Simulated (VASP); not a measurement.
# Mg12HF23: results and run times by method

The system is a supercell of composition Mg12HF23. A run at the r²SCAN level (36 atoms, 3×3×2 k mesh) took 41 min in VASP, with 1 MPI rank on an Intel Xeon Platinum 8375C (Ice Lake).

Cell: 36 atoms, edges of 6.541, 6.541 and 9.156 Å, angles of 90°, 10.88 Å³ per atom. Single points with forces and stress, computed with VASP 6.6.1. Settings: a 3×3×2 k mesh; no spin polarisation.

| Method | Basis | Gap (eV) | Pressure (GPa) | Largest force (eV/Å) | Wall time | Hardware | Notes |
| --- | --- | --- | --- | --- | --- | --- | --- |
| PBE | PAW (F, H, Mg), 520 eV | 6.00 | 3.3 | 0.042 | 7.0 min | 1 MPI rank, Intel Xeon Platinum 8488C (Sapphire Rapids) |  |
| r²SCAN | PAW (F, H, Mg), 580 eV | 6.71 | −1.8 | 0.136 | 41 min | 1 MPI rank, Intel Xeon Platinum 8375C (Ice Lake) | also field gradients |

No cost ratio is given, since the runs differ in hardware and settings. The time of r²SCAN includes a first step with PBE, which took 11 min.

Each step of the r²SCAN run was launched with `mpirun -np 1 vasp_std > vasp.out`.

Each time is the wall time of a single run on a shared host, where other jobs can slow it. Gaps lie between the cell's highest filled and lowest empty level on the k mesh. The results hold for the settings shown, and need not be converged.
